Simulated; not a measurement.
# C4H4NO at 2 levels of theory: results, times and hardware

C4H4NO (SMILES C[CH]C(=O)C#N) has 10 atoms, and is taken here as neutral and with spin multiplicity 2. A run at the r²SCAN-D4/def2-SVP level (104 basis functions) needed 10 s, on 2 threads of an Intel Xeon at 2.5 GHz (Skylake/Cascade Lake). Every run below took under a minute.

Neighbour distances: C–O 1.23 Å, C–N 1.15 Å, C–C 1.43 to 1.46 Å, C–H 1.08 to 1.09 Å. Single points, computed with an electronic-structure code. Settings: unrestricted. Each one ran with 2 threads of an Intel Xeon at 2.5 GHz (Skylake/Cascade Lake).

| Method | Basis | Energy (hartree) | Wall time | Notes |
| --- | --- | --- | --- | --- |
| r²SCAN-D4 | def2-SVP (104 functions) | −284.35930 | 10 s | no search from other starts |
| HF | STO-3G (34 functions) | −279.47006 | 3.3 s |  |

No ratio is drawn from the two times, since the runs differ in settings. ⟨S²⟩ of the unrestricted determinant reaches 1.24, against 0.75 for a pure spin state.

The r²SCAN-D4/def2-SVP run was launched with `dft run input.yaml --threads 2 --pin off --max-ram 4350MiB --events-out events.jsonl --progress --plain --runs-dir runs`.

Times are wall-clock times, each measured once on a shared host, where other jobs can slow it. The times of the program are those of a development build of December 2026. Unless noted, its times include a search for a lower state from other starts. Results belong to these settings; their convergence is not shown here.
